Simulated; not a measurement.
# How long does MP2 take for CH5ClGeO?

CH5ClGeO has 9 atoms, and is taken here with a charge of +1 and with spin multiplicity 2. A run at the MP2/def2-QZVPP level (423 basis functions) finished in 24 s, on one NVIDIA H100 GPU and 1 thread of an AMD EPYC 7R13 (Zen 3).

Neighbour distances include: Ge–Cl 2.17 Å, Ge–O 1.77 Å, Ge–C 1.94 Å, Ge–H 1.53 Å. The geometry need not be a minimum. Single points, computed with an electronic-structure code. Settings: unrestricted.

| Method | Basis | Energy (hartree) | Correlation energy (hartree) | Wall time | Hardware | Notes |
| --- | --- | --- | --- | --- | --- | --- |
| PBE | def2-TZVP (177 functions) | −2652.67049 | – | 12 s | 1 thread, AMD EPYC 7R13 (Zen 3) |  |
| r²SCAN | def2-TZVP (177 functions) | −2653.20620 | – | 26 s | 1 thread, AMD EPYC 7R13 (Zen 3) |  |
| B3LYP | def2-TZVP (177 functions) | −2653.36327 | – | 22 s | 1 thread, AMD EPYC 7R13 (Zen 3) |  |
| PBE0 | def2-TZVP (177 functions) | −2652.75287 | – | 21 s | 1 thread, AMD EPYC 7R13 (Zen 3) |  |
| ωB97M-V | def2-TZVP (177 functions) | −2653.09469 | – | 1.9 min | 1 thread, AMD EPYC 7R13 (Zen 3) |  |
| B2PLYP | def2-TZVP (177 functions) | −2652.65751 | – | 64 s | 1 thread, AMD EPYC 7R13 (Zen 3) | 21 frozen orbitals |
| MP2 | def2-QZVPP (423 functions) | −2651.06567 | −0.71954 | 24 s | 1 × NVIDIA H100 + 1 thread, AMD EPYC 7R13 (Zen 3) | 21 frozen orbitals |

No ratio to PBE/def2-TZVP is drawn for the higher levels, because of different hardware or settings or searches for a lower state.

The MP2/def2-QZVPP run was launched with `dft run in.yaml --threads 1 --pin off --events-out ev --progress --plain --max-ram 24576MiB --backend cuda --devices 0, --max-vram 18GiB`.

Times are wall-clock times, each measured once on a shared host, where other jobs can slow it. Other jobs may have used the GPU too. The program was a development build of December 2026, and later builds may differ in speed. Unless noted, its times include a search for a lower state from other starts. Results belong to these settings; their convergence is not shown here.
